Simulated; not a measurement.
# The cost of calculations on C4H6BFO3

C4H6BFO3 (SMILES O=CC1(F)CCOBO1) has 15 atoms, and is taken here as neutral and with spin multiplicity 1. A run at the CCSD(T)/def2-SVP level (156 basis functions) needed 52 s, on 4 threads of an Arm Neoverse V2. Every run below took under a minute.

Neighbour distances include: C–F 1.39 Å, C–O 1.20 to 1.43 Å, B–O 1.35 to 1.38 Å, C–C 1.51 to 1.53 Å. Single points, computed with an electronic-structure code. Hardware for each run: 4 threads of an Arm Neoverse V2.
- MP2 (def2-TZVPP, 363 functions; 9 frozen orbitals): 9.9 s; energy −505.65039 hartree, correlation energy −1.67759 hartree
- CCSD(T) (def2-SVP, 156 functions; 9 frozen orbitals): 52 s; energy −504.80456 hartree, correlation energy −1.42751 hartree

No cost ratio is given, since the runs differ in settings.

Another geometry was used too. Neighbour distances include: C–F 1.39 Å, C–O 1.19 to 1.42 Å, B–O 1.34 to 1.37 Å, C–C 1.53 to 1.54 Å. Single point, computed with an electronic-structure code. Settings: def2-SVP (156 functions); no search from other starts. r²SCAN-D4 took 1.8 s on 4 threads of an Arm Neoverse V2. Result: energy −505.83935 hartree.

The CCSD(T)/def2-SVP run was launched with `dft run input.yaml --threads 4 --pin off --max-ram 7830MiB --events-out events.jsonl --progress --plain --runs-dir runs`.

Times are wall-clock times, each measured once on a host shared with other jobs, which makes it rough. The program was a development build of December 2026, and later builds may differ in speed. Unless noted, its times include a search for a lower state from other starts. The results hold for the settings shown, and need not be converged.
